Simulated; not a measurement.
# What r²SCAN and CCSD(T) cost for C3H10OSi2

C3H10OSi2 (SMILES C[Si](C)([SiH3])C=O) has 16 atoms, and is taken here as neutral and with spin multiplicity 1. A run at the CCSD(T)/def2-SVP level (142 basis functions) took 13 s, on 2 threads of an Intel Xeon 6975P-C (Granite Rapids). Every run below took under a minute.

Neighbour distances include: Si–Si 2.36 Å, Si–C 1.88 to 1.94 Å, C–O 1.21 Å, Si–H 1.49 to 1.50 Å. Single points, computed with an electronic-structure code. Each one ran with 2 threads of an Intel Xeon 6975P-C (Granite Rapids).

| Method | Basis | Energy (hartree) | Correlation energy (hartree) | Wall time | Notes |
| --- | --- | --- | --- | --- | --- |
| MP2 | def2-TZVPP (348 functions) | −773.24054 | −0.99205 | 9.9 s | 14 frozen orbitals |
| CCSD(T) | def2-SVP (142 functions) | −772.72289 | −0.90437 | 13 s | 14 frozen orbitals |

No ratio is drawn from the two times, since the runs differ in settings.

Another geometry was used too. Neighbour distances include: Si–Si 2.33 Å, Si–C 1.91 to 1.93 Å, C–O 1.21 Å, Si–H 1.46 to 1.47 Å. Single point, computed with an electronic-structure code. Settings: def2-SVP (142 functions); no search from other starts. r²SCAN-D4 took 1.4 s on 2 threads of an Intel Xeon 6975P-C (Granite Rapids). Result: energy −774.04322 hartree, HOMO–LUMO gap 3.14 eV.

The CCSD(T)/def2-SVP run was launched with `dft run input.yaml --threads 2 --pin off --max-ram 5220MiB --events-out events.jsonl --progress --plain --runs-dir runs`.

Each time is the wall time of a single run on a host shared with other jobs, which makes it rough. The program was a development build of December 2026, and later builds may differ in speed. Unless noted, its times include a search for a lower state from other starts. The results hold for the settings shown, and need not be converged.
